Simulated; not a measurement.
C2H8AlClO: results and run times by method

C2H8AlClO has 13 atoms, and is taken here as neutral and with spin multiplicity 1. A run at the CCSD(T)/def2-TZVPP level (289 basis functions) needed 1.9 min, on 8 threads of an Arm Neoverse V2. Every run below took under five minutes.

Neighbour distances include: Al–Cl 2.11 Å, Al–O 1.69 Å, Al–C 1.93 Å, O–H 0.96 Å. No bond of normal length joins CH4AlClO and CH4, which come within 2.66 Å. The geometry need not be a minimum. Single points, computed with an electronic-structure code. Each one ran with 8 threads of an Arm Neoverse V2.

Method     Basis                       Energy (hartree)  Correlation energy (hartree)  HOMO–LUMO gap (eV)  Wall time  Notes
BLYP-D4    def2-TZVPP (289 functions)  −859.06735        –                             –                   1.3 s
PBE-D4     def2-TZVPP (289 functions)  −858.59374        –                             –                   1.2 s
B97M-V     def2-TZVPP (289 functions)  −858.92082        –                             –                   5.5 s
r²SCAN-D4  def2-TZVPP (289 functions)  −858.97484        –                             –                   2.5 s
HF         STO-3G (41 functions)       −847.04971        –                             –                   0.10 s
B3LYP-D4   def2-TZVPP (289 functions)  −859.18035        –                             –                   1.6 s
PBE0-D4    def2-TZVPP (289 functions)  −858.67260        –                             8.59                1.9 s
ωB97M-V    def2-TZVPP (289 functions)  −858.99853        –                             –                   4.6 s
PBE-QIDH   def2-TZVPP (289 functions)  −858.47899        –                             –                   3.2 s      13 frozen orbitals
MP2        def2-QZVPP (551 functions)  −857.89718        −0.95723                      –                   13 s       13 frozen orbitals
RPA@PBE    def2-TZVPP (289 functions)  −858.33445        −1.47656                      –                   3.8 s      13 frozen orbitals
CCSD(T)    def2-TZVPP (289 functions)  −857.88855        −0.97647                      –                   1.9 min    13 frozen orbitals

With matching settings and hardware, PBE-QIDH/def2-TZVPP took about 2.6 times as long as PBE-D4/def2-TZVPP, RPA@PBE/def2-TZVPP about 3.1 times and CCSD(T)/def2-TZVPP about 97 times. No ratio to PBE-D4/def2-TZVPP is drawn for MP2/def2-QZVPP, since the runs differ in settings.

The CCSD(T)/def2-TZVPP run was launched with:
    dft run in.yaml --threads 8 --pin off --events-out ev --progress --plain --max-ram 19148MiB

Times are wall-clock times, each measured once on a shared host, where other jobs can slow it. The program was a development build of December 2026, and later builds may differ in speed. Unless noted, its times include a search for a lower state from other starts. Results belong to these settings; their convergence is not shown here.
